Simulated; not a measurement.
# How long does HSE06 take for Si127P?

The system is a supercell of composition Si127P with a charge of +1 per cell. A run at the HSE06 level (128 atoms, 1×1×1 shifted k mesh) took 52 s, on one NVIDIA GB300 GPU and 32 threads of an Arm Neoverse V2.

Cell: 128 atoms, edges of 15.366 Å, angles of 60°, 20.04 Å³ per atom. Single points with forces, populations and analysis of states, run with an electronic-structure code. Settings: a 1×1×1 shifted k mesh; no spin polarisation; symmetry off. Each run used one NVIDIA GB300 GPU and 32 threads of an Arm Neoverse V2.

| Method | Basis | Gap (eV) | Largest force (eV/Å) | Wall time |
| --- | --- | --- | --- | --- |
| r²SCAN | PAW, 500 eV | 0.95 | 0.032 | 11 s |
| HSE06 | PAW, 420 eV | 1.38 | 0.035 | 52 s |

No cost ratio is given, since the runs differ in settings.

The HSE06 run was launched with `dft run in.yaml --threads 32 --pin off --max-ram 171000MiB --runs-dir r --events-out ev --progress --plain --backend cuda --devices 0,`.

Times are wall-clock times, each measured once on a host shared with other jobs, which makes it rough. Other jobs may have used the GPU too. The times of the program are those of a development build of December 2026. Gaps lie between the cell's highest filled and lowest empty level on the k mesh. Results belong to these settings; their convergence is not shown here.
